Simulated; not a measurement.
# The cost of calculations on C2H4AlI

C2H4AlI (SMILES C=[CH][AlH][I]) has 8 atoms, and is taken here as neutral and with spin multiplicity 3, which need not be its ground state. A run at the PBE0/def2-TZVPD level (212 basis functions) finished in 60 s, on 1 thread of an AMD EPYC (Zen 3). Every run below took under five minutes.

Neighbour distances include: Al–I 2.48 Å, Al–C 1.93 Å, C–C 1.35 Å, Al–H 1.58 Å. Single point, computed with an electronic-structure code. Settings: def2-TZVPD (212 functions); unrestricted; core potential. PBE0 took 60 s on 1 thread of an AMD EPYC (Zen 3). Result: energy −618.48210 hartree.

Another geometry was used too. Neighbour distances include: Al–I 2.52 Å, Al–C 1.97 Å, C–C 1.34 Å, Al–H 1.54 Å. Single point, run with an electronic-structure code. Settings: def2-SVP (92 functions); unrestricted; no search from other starts; core potential. r²SCAN-D4 took 14 s on 1 thread of an AMD EPYC (Zen 3). Result: energy −618.54158 hartree.

The PBE0/def2-TZVPD run was launched with `dft run input.yaml --threads 1 --pin off --max-ram 2610MiB --events-out events.jsonl --progress --plain --runs-dir runs`.

Each time is the wall time of a single run on a shared host, where other jobs can slow it. The times of the program are those of a development build of December 2026. Unless noted, its times include a search for a lower state from other starts. The results hold for the settings shown, and need not be converged.
